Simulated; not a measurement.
# What PBE and CCSD(T) cost for LiH8O4

LiH8O4 has 13 atoms, and is taken here with a charge of +1 and with spin multiplicity 1. A run at the CCSD(T)/def2-TZVP level (186 basis functions) finished in 67 s, on 4 threads of an Arm Neoverse V1, building on an earlier run. Every run below took under five minutes.

Neighbour distances: Li–O 1.93 Å, O–H 0.97 Å. Single points, computed with an electronic-structure code. Settings: def2-TZVP (186 functions); no search from other starts; started from an earlier run. Each one ran with 4 threads of an Arm Neoverse V1.

| Method | Energy (hartree) | Correlation energy (hartree) | HOMO–LUMO gap (eV) | Wall time | Notes |
| --- | --- | --- | --- | --- | --- |
| PBE-D4 | −312.94232 | – | 6.94 | 1.2 s |  |
| revPBE-D4 | −313.20423 | – | 6.91 | 1.3 s |  |
| r²SCAN-D4 | −313.13532 | – | 8.15 | 2.3 s |  |
| B3LYP-D4 | −313.32017 | – | 8.95 | 1.7 s |  |
| r²SCAN0-D4 | −313.09099 | – | 10.42 | 2.8 s |  |
| ωB97M-V | −313.17340 | – | 13.26 | 6.0 s |  |
| B2PLYP | −313.08449 | – | – | 2.6 s | 4 frozen orbitals |
| RPA@PBE | −313.23220 | −1.62741 | – | 3.0 s | 4 frozen orbitals |
| CCSD(T) | −312.75123 | −1.10895 | – | 67 s | 4 frozen orbitals |

No ratio to PBE-D4 is drawn for the higher levels, because of a start from an earlier run.

The CCSD(T) run was launched with `dft run in.yaml --threads 4 --pin off --events-out ev --progress --plain --max-ram 3916MiB`.

Each time is the wall time of a single run on a host shared with other jobs, which makes it rough. The program was a development build of December 2026, and later builds may differ in speed. The results hold for the settings shown, and need not be converged.
